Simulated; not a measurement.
# Si3Cl4 at 3 levels of theory: results, times and hardware

Si3Cl4 has 7 atoms, and is taken here with a charge of −1 and with spin multiplicity 2. A run at the PBE0-D4/def2-TZVPD level (313 basis functions) took 57 s, on 4 threads of an Arm Neoverse V1. Every run below took under a minute.

Neighbour distances: Si–Cl 2.06 to 2.08 Å, Si–Si 2.14 to 2.29 Å. Single points, run with an electronic-structure code. Settings: def2-TZVPD (313 functions); unrestricted; no search from other starts. Each one ran with 4 threads of an Arm Neoverse V1.

| Method | Energy (hartree) | Wall time | Notes |
| --- | --- | --- | --- |
| PBE-D4 | −2708.39088 | 30 s | started from an earlier run |
| revPBE-D4 | −2709.07238 | 29 s | started from an earlier run |
| PBE0-D4 | −2708.60070 | 57 s |  |

No ratio to PBE-D4 is drawn for PBE0-D4, since the runs differ in settings. The highest filled level lies above zero in at least one run, where the extra charge is then held only by the finite basis.

The PBE0-D4 run was launched with `dft run in.yaml --threads 4 --pin off --events-out ev --progress --plain --max-ram 4787MiB`.

Each time is the wall time of a single run on a host shared with other jobs, which makes it rough. The program was a development build of December 2026, and later builds may differ in speed. Results belong to these settings; their convergence is not shown here.
